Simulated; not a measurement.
# What HF and B2GP-PLYP cost for C2H6Cl3NSi

C2H6Cl3NSi has 13 atoms, and is taken here with a charge of −1 and with spin multiplicity 2. A run at the B2GP-PLYP/def2-SVP level (144 basis functions) needed 25 s, on 4 threads of an Arm Neoverse V2.

Neighbour distances: Si–Cl 2.03 to 2.05 Å, Si–N 1.69 Å, C–N 1.45 Å, C–H 1.09 to 1.10 Å. Single points, computed with an electronic-structure code. Settings: unrestricted. Each one ran with 4 threads of an Arm Neoverse V2.
- HF (aug-cc-pVDZ, 231 functions; also forces): 38 s; energy −1801.28622 hartree
- LC-ωPBE (def2-SVP, 144 functions): 6.5 s; energy −1803.56441 hartree
- B2GP-PLYP (def2-SVP, 144 functions; 23 frozen orbitals; also forces): 25 s; energy −1803.15025 hartree

No ratio to HF/aug-cc-pVDZ is drawn for LC-ωPBE/def2-SVP or B2GP-PLYP/def2-SVP, since the runs differ in settings.

The B2GP-PLYP/def2-SVP run was launched with `dft run in.yaml --threads 4 --pin off --events-out ev --progress --plain --max-ram 11315MiB`.

Each time is the wall time of a single run on a host shared with other jobs, which makes it rough. The program was a development build of December 2026, and later builds may differ in speed. Unless noted, its times include a search for a lower state from other starts. Results belong to these settings; their convergence is not shown here.
